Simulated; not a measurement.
# C4H11GaO: results and run times by method

C4H11GaO (SMILES C[CH2][Ga]([CH3])[O]C) has 17 atoms, and is taken here as neutral and with spin multiplicity 1. A run at the CCSD(T)/def2-SVP level (157 basis functions) needed 2.2 min, on 2 threads of an Intel Xeon at 2.5 GHz (Skylake/Cascade Lake).

Neighbour distances include: Ga–O 1.80 Å, Ga–C 1.98 to 1.99 Å, C–O 1.40 Å, C–C 1.53 Å. Single points, computed with an electronic-structure code. Hardware for each run: 2 threads of an Intel Xeon at 2.5 GHz (Skylake/Cascade Lake).
- MP2 (def2-TZVPP, 357 functions; 14 frozen orbitals): 38 s; energy −2157.27652 hartree, correlation energy −1.18052 hartree
- CCSD(T) (def2-SVP, 157 functions; 14 frozen orbitals): 2.2 min; energy −2156.65177 hartree, correlation energy −1.06884 hartree

No ratio is drawn from the two times, since the runs differ in settings.

Another geometry was used too. Neighbour distances include: Ga–O 1.73 Å, Ga–C 2.05 to 2.08 Å, C–O 1.41 Å, C–C 1.53 Å. Single point, computed with an electronic-structure code. Settings: def2-SVP (157 functions); no search from other starts. r²SCAN-D4 took 6.6 s on 2 threads of an Intel Xeon at 2.5 GHz (Skylake/Cascade Lake). Result: energy −2158.56106 hartree, HOMO–LUMO gap 4.85 eV.

The CCSD(T)/def2-SVP run was launched with `dft run input.yaml --threads 2 --pin off --max-ram 5220MiB --events-out events.jsonl --progress --plain --runs-dir runs`.

Each time is the wall time of a single run on a host shared with other jobs, which makes it rough. The times of the program are those of a development build of December 2026. Unless noted, its times include a search for a lower state from other starts. The results hold for the settings shown, and need not be converged.
